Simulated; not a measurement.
# Sn3Ge5: results and run times by method

Sn3Ge5 has 8 atoms, and is taken here with a charge of −1 and with spin multiplicity 2. A run at the PBE0-D4/def2-SVP level (238 basis functions) finished in 55 s, on 4 threads of an Arm Neoverse V1. Every run below took under a minute.

Neighbour distances: Sn–Sn 3.19 Å, Sn–Ge 2.73 to 3.03 Å, Ge–Ge 2.46 to 2.84 Å. Single points, run with an electronic-structure code. Settings: def2-SVP (238 functions); unrestricted; no search from other starts; core potential. Hardware for each run: 4 threads of an Arm Neoverse V1.
- PBE-D4 (started from an earlier run): 18 s; energy −11025.41436 hartree
- r²SCAN-D4 (started from an earlier run): 41 s; energy −11027.15180 hartree
- PBE0-D4: 55 s; energy −11025.66756 hartree

No ratio to PBE-D4 is drawn for r²SCAN-D4 or PBE0-D4, because of different settings or a start from an earlier run. The highest filled level lies above zero in at least one run, where the extra charge is then held only by the finite basis.

The PBE0-D4 run was launched with `dft run in.yaml --threads 4 --pin off --events-out ev --progress --plain --max-ram 6963MiB`.

Each time is the wall time of a single run on a shared host, where other jobs can slow it. The program was a development build of December 2026, and later builds may differ in speed. The results hold for the settings shown, and need not be converged.
